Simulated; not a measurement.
# Timings for C3H6BNOSi: r²SCAN, CCSD(T) and more

C3H6BNOSi (SMILES Bc1cnc([SiH3])o1) has 13 atoms, and is taken here as neutral and with spin multiplicity 1. A run at the CCSD(T)/def2-SVP level (132 basis functions) took 12 s, on 2 threads of an Intel Xeon 6975P-C (Granite Rapids). Every run below took under a minute.

Neighbour distances include: Si–C 1.89 Å, C–O 1.35 to 1.39 Å, C–N 1.32 to 1.36 Å, C–C 1.39 Å. Single points, run with an electronic-structure code. Hardware for each run: 2 threads of an Intel Xeon 6975P-C (Granite Rapids).

| Method | Basis | Energy (hartree) | Correlation energy (hartree) | Wall time | Notes |
| --- | --- | --- | --- | --- | --- |
| MP2 | def2-TZVPP (312 functions) | −561.22384 | −1.11691 | 11 s | 11 frozen orbitals |
| CCSD(T) | def2-SVP (132 functions) | −560.68899 | −0.99535 | 12 s | 11 frozen orbitals |

No ratio is drawn from the two times, since the runs differ in settings.

Another geometry was used too. Neighbour distances include: Si–C 1.88 Å, C–O 1.33 to 1.37 Å, C–N 1.31 to 1.35 Å, C–C 1.39 Å. Single point, run with an electronic-structure code. Settings: def2-SVP (132 functions); no search from other starts. r²SCAN-D4 took 1.6 s on 2 threads of an Intel Xeon 6975P-C (Granite Rapids). Result: energy −561.73528 hartree, HOMO–LUMO gap 3.96 eV.

The CCSD(T)/def2-SVP run was launched with `dft run input.yaml --threads 2 --pin off --max-ram 5220MiB --events-out events.jsonl --progress --plain --runs-dir runs`.

Times are wall-clock times, each measured once on a shared host, where other jobs can slow it. The program was a development build of December 2026, and later builds may differ in speed. Unless noted, its times include a search for a lower state from other starts. Results belong to these settings; their convergence is not shown here.
